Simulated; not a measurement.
What PBE and CCSD(T) cost for C6H18N3Sn

C6H18N3Sn has 28 atoms, and is taken here as neutral and with spin multiplicity 2. A run at the CCSD(T)/def2-SVP level (229 basis functions) took 25 s, on one NVIDIA H100 GPU and 4 threads of an AMD EPYC 7R13 (Zen 3). Every run below took under a minute.

Neighbour distances: Sn–N 2.10 Å, C–N 1.44 Å, C–H 1.10 to 1.11 Å. Single points, run with an electronic-structure code. Settings: unrestricted; core potential. Hardware for each run: one NVIDIA H100 GPU and 4 threads of an AMD EPYC 7R13 (Zen 3).

Method     Basis                     Energy (hartree)  Dipole (D)  Wall time  Notes
LDA        def2-TZVPP                −614.20792        0.19        4.3 s      also forces
PBE-D4     def2-TZVPP                −617.63515        0.11        4.5 s      also forces
B97M-V     def2-TZVPP                −618.12134        0.13        8.4 s      also forces
r²SCAN-D4  def2-TZVPP                −617.99139        0.09        6.0 s      also forces
B3LYP-D4   def2-TZVPP                −618.27453        0.20        5.4 s      also forces
PBE0-D4    def2-TZVPP                −617.67957        0.24        5.1 s      also forces
ωB97M-V    def2-TZVPP                −617.87792        0.65        9.0 s      also forces
PBE-QIDH   def2-TZVPP                −617.40052        –           7.8 s
MP2        def2-TZVPP                −616.48894        –           8.1 s
CCSD(T)    def2-SVP (229 functions)  −615.66868        –           25 s

No ratio to PBE-D4/def2-TZVPP is drawn for the higher levels, because of different settings or searches for a lower state.

Each time is the wall time of a single run on a shared host, where other jobs can slow it. Other jobs may have used the GPU too. The times of the program are those of a development build of December 2026. Unless noted, its times include a search for a lower state from other starts. Results belong to these settings; their convergence is not shown here.
